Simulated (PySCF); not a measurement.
# The cost of calculations on C16H14N2O

C16H14N2O (SMILES CN1C(=O)CC(c2ccccc2)=Nc2ccccc21) has 33 atoms, and is taken here as neutral and with spin multiplicity 1. An NMR calculation at the B3LYP/pcSseg-1 level (393 basis functions) finished in 5.8 min in PySCF, on 1 thread of an AMD EPYC 9R14 (Zen 4). Every run below took under ten minutes.

Neighbour distances: C–O 1.21 Å, C–N 1.27 to 1.45 Å, C–C 1.37 to 1.51 Å, C–H 1.08 to 1.09 Å. NMR calculations, computed with PySCF 2.14.0 (with in-house routines). Settings: pcSseg-1 (393 functions); density fitting. Each one ran with 1 thread of an AMD EPYC 9R14 (Zen 4).

| Method | Mean C shielding (ppm) | Mean H shielding (ppm) | HOMO–LUMO gap (eV) | Wall time |
| --- | --- | --- | --- | --- |
| PBE | 57.9 | 25.40 | 2.97 | 7.7 min |
| B3LYP | 54.1 | 25.61 | 4.39 | 5.8 min |
| PBE0 | 59.8 | 25.39 | 4.75 | 6.2 min |

No ratio to PBE is drawn for B3LYP or PBE0, because of possibly different loads on the hosts. A busy host probably lengthened the runs of PBE, B3LYP and PBE0.

Times are wall-clock times, each measured once on a host shared with other jobs, which makes it rough. The results hold for the settings shown, and need not be converged.
